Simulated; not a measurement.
# Timings for Al16HO23Cl: r²SCAN and HSE06

The system is a supercell of composition Al16HO23Cl. A run at the HSE06 level (41 atoms, 1×1×1 shifted k mesh) finished in 9.6 s, on one NVIDIA H100 GPU and 4 threads of an AMD EPYC 7R13 (Zen 3).

Cell: 41 atoms, edges of 5.139, 10.279 and 10.279 Å, angles of 55.3°, 8.35 Å³ per atom. Single points with forces, populations and analysis of states, computed with an electronic-structure code. Settings: a 1×1×1 shifted k mesh; no spin polarisation; symmetry off. Each one ran with one NVIDIA H100 GPU and 4 threads of an AMD EPYC 7R13 (Zen 3).

| Method | Basis | Gap (eV) | Largest force (eV/Å) | Wall time |
| --- | --- | --- | --- | --- |
| r²SCAN | PAW, 500 eV | 5.08 | 0.197 | 4.9 s |
| HSE06 | PAW, 420 eV | 5.93 | 0.173 | 9.6 s |

No ratio is drawn from the two times, since the runs differ in settings.

The HSE06 run was launched with `dft run in.yaml --threads 4 --pin off --max-ram 42750MiB --runs-dir r --events-out ev --progress --plain --backend cuda --devices 0, --max-vram 37GiB`.

Times are wall-clock times, each measured once on a host shared with other jobs, which makes it rough. Other jobs may have used the GPU too. The program was a development build of December 2026, and later builds may differ in speed. Gaps lie between the cell's highest filled and lowest empty level on the k mesh. The 1×1×1 mesh is coarse, and a denser one would cost more. Results belong to these settings; their convergence is not shown here.
